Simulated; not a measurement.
# Timings for B28N26: PBE, HSE06 and more

The system is a supercell of composition B28N26. A run at the HSE06 level (54 atoms, 1×1×1 shifted k mesh) took 26 s, on 8 threads of an Arm Neoverse V1, building on an earlier run. Every run below took under a minute.

Cell: 54 atoms, edges of 7.688 Å, angles of 60°, 5.95 Å³ per atom. Single points with forces, run with an electronic-structure code. Settings: no spin polarisation. Each one ran with 8 threads of an Arm Neoverse V1.
- PBE (plane waves to 420 eV with PAW (an earlier set); 2×2×2 shifted mesh; started from an earlier run; also populations and analysis of states): 5.2 s; gap 0.20 eV, largest force 0.010 eV/Å
- r²SCAN (plane waves to 500 eV with PAW (an earlier set); 2×2×2 shifted mesh): 13 s; gap 0.42 eV, largest force 0.348 eV/Å
- HSE06 (plane waves to 420 eV with PAW (an earlier set); 1×1×1 shifted mesh; started from an earlier run; also populations and analysis of states): 26 s; gap 2.24 eV, largest force 0.980 eV/Å

No ratio to PBE is drawn for r²SCAN or HSE06, since the runs differ in settings. At one k point in this cell, the results of HSE06 may be off.

The HSE06 run was launched with `dft run input.yaml --threads 8 --pin off --max-ram 18841MiB --backend cpu --events-out ev --progress --plain --runs-dir out`.

Times are wall-clock times, each measured once on a host shared with other jobs, which makes it rough. The program was a development build of December 2026, and later builds may differ in speed. Gaps lie between the cell's highest filled and lowest empty level on the k mesh. The 1×1×1 mesh is coarse, and a denser one would cost more. Results belong to these settings; their convergence is not shown here.
